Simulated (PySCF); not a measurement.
# C5H11As: results and run times by method

C5H11As (SMILES C=C(C)C[AsH]C) has 17 atoms, and is taken here as neutral and with spin multiplicity 1. An NMR calculation at the PBE0/pcSseg-1 level (181 basis functions) needed 29 s in PySCF, on 1 thread of an Arm Neoverse V2. Every run below took under a minute.

Neighbour distances: C–As 1.97 to 2.00 Å, C–C 1.33 to 1.50 Å, As–H 1.51 Å, C–H 1.08 to 1.10 Å. NMR calculations, run with PySCF 2.14.0 (with in-house routines). Settings: density fitting. Each one ran with 1 thread of an Arm Neoverse V2.

| Method | Basis | Mean C shielding (ppm) | Mean H shielding (ppm) | HOMO–LUMO gap (eV) | Wall time | Notes |
| --- | --- | --- | --- | --- | --- | --- |
| PBE | 6-31G* (124 functions) | 130.7 | 29.84 | 5.01 | 21 s | also field gradients |
| revPBE | pcSseg-1 (181 functions) | 116.1 | 29.26 | 4.94 | 30 s |  |
| PBE0 | pcSseg-1 (181 functions) | 119.6 | 29.23 | 6.94 | 29 s | also field gradients and fields on a grid |

No ratio to PBE/6-31G* is drawn for PBE0/pcSseg-1, since the runs differ in settings.

Each time is the wall time of a single run on a shared host, where other jobs can slow it. The results hold for the settings shown, and need not be converged.
